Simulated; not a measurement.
Timings for C2HFLi: r²SCAN, CCSD(T) and more

C2HFLi has 5 atoms, and is taken here as neutral and with spin multiplicity 2. A run at the CCSD(T)/def2-TZVP level (113 basis functions) needed 23 s, on 2 threads of an Arm Neoverse V1.

Neighbour distances include: C–F 1.51 Å, C–C 1.29 Å, Li–F 1.79 Å, Li–C 1.98 to 2.17 Å. Single points, computed with an electronic-structure code. Settings: unrestricted. Each one ran with 2 threads of an Arm Neoverse V1.

Method   Basis                       Energy (hartree)  Correlation energy (hartree)  Dipole (D)  Wall time  Notes
PBE0     def2-TZVPD (140 functions)  −183.93463        –                             4.70        3.3 s      also forces
CCSD(T)  def2-TZVP (113 functions)   −183.80229        −0.62879                      –           23 s       3 frozen orbitals

No ratio is drawn from the two times, since the runs differ in settings.

Another geometry was used too. Neighbour distances include: C–F 1.45 Å, C–C 1.28 Å, Li–F 1.82 Å, Li–C 2.00 to 2.20 Å. Single point, run with an electronic-structure code. Settings: def2-SVP (56 functions); unrestricted; no search from other starts. r²SCAN-D4 took 1.6 s on 2 threads of an Arm Neoverse V1. Result: energy −183.83734 hartree.

The CCSD(T)/def2-TZVP run was launched with:
    dft run input.yaml --threads 2 --pin off --max-ram 4350MiB --events-out events.jsonl --progress --plain --runs-dir runs

Times are wall-clock times, each measured once on a host shared with other jobs, which makes it rough. The program was a development build of December 2026, and later builds may differ in speed. Unless noted, its times include a search for a lower state from other starts. The results hold for the settings shown, and need not be converged.
